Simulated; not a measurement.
# How long does CCSD(T) take for CH2NaS?

CH2NaS has 5 atoms, and is taken here as neutral and with spin multiplicity 2. A run at the CCSD(T)/def2-TZVPP level (133 basis functions) finished in 64 s, on 2 threads of an Arm Neoverse V2. Every run below took under five minutes.

Neighbour distances: C–S 1.57 Å, Na–C 2.51 Å, Na–H 1.96 Å, C–H 1.10 Å. Single points, computed with an electronic-structure code. Settings: def2-TZVPP (133 functions); unrestricted. Hardware for each run: 2 threads of an Arm Neoverse V2.
- PBE-D4: 9.0 s; energy −599.36673 hartree
- r²SCAN-D4: 30 s; energy −599.61745 hartree
- B3LYP-D4: 5.5 s; energy −599.74034 hartree
- PBE0-D4: 4.3 s; energy −599.40255 hartree
- ωB97M-V: 15 s; energy −599.62896 hartree
- CCSD(T) (7 frozen orbitals): 64 s; energy −598.87562 hartree, correlation energy −0.55912 hartree

No ratio to PBE-D4 is drawn for the higher levels, because of different settings or searches for a lower state. ⟨S²⟩ of the unrestricted determinant reaches 1.00, against 0.75 for a pure spin state. The T1 diagnostic reaches 0.046, so coupled cluster is less dependable here than usual.

The CCSD(T) run was launched with `dft run in.yaml --threads 2 --pin off --events-out ev --progress --plain --max-ram 4352MiB`.

Each time is the wall time of a single run on a host shared with other jobs, which makes it rough. The times of the program are those of a development build of December 2026. Unless noted, its times include a search for a lower state from other starts. Results belong to these settings; their convergence is not shown here.
